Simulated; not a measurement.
# Timings for C53H42N2O4: PBE, PBE0 and more

C53H42N2O4 has 101 atoms, and is taken here with a charge of +1 and with spin multiplicity 2. A run at the PBE0-D4/def2-SVP level (1036 basis functions) needed 14 s, on one NVIDIA H100 GPU and 10 threads of an AMD EPYC 7R13 (Zen 3). Every run below took under a minute.

Neighbour distances: C–O 1.36 to 1.41 Å, C–N 1.41 to 1.42 Å, C–C 1.39 to 1.53 Å, C–H 1.10 to 1.11 Å. Single points, computed with an electronic-structure code. Settings: def2-SVP (1036 functions); unrestricted; no search from other starts; density fitting. Each run used one NVIDIA H100 GPU and 10 threads of an AMD EPYC 7R13 (Zen 3).

| Method | Energy (hartree) | Wall time | Notes |
| --- | --- | --- | --- |
| PBE-D4 | −2450.52767 | 7.5 s | started from an earlier run |
| BHLYP-D4 | −2452.03299 | 18 s | started from an earlier run |
| PBE0-D4 | −2450.68477 | 14 s |  |

No ratio to PBE-D4 is drawn for BHLYP-D4 or PBE0-D4, because of different settings or a start from an earlier run.

The PBE0-D4 run was launched with `dft run in.yaml --threads 10 --pin off --events-out ev --progress --plain --max-ram 110592MiB --backend cuda --devices 0, --max-vram 75GiB`.

Each time is the wall time of a single run on a host shared with other jobs, which makes it rough. The program was a development build of December 2026, and later builds may differ in speed. Results belong to these settings; their convergence is not shown here.
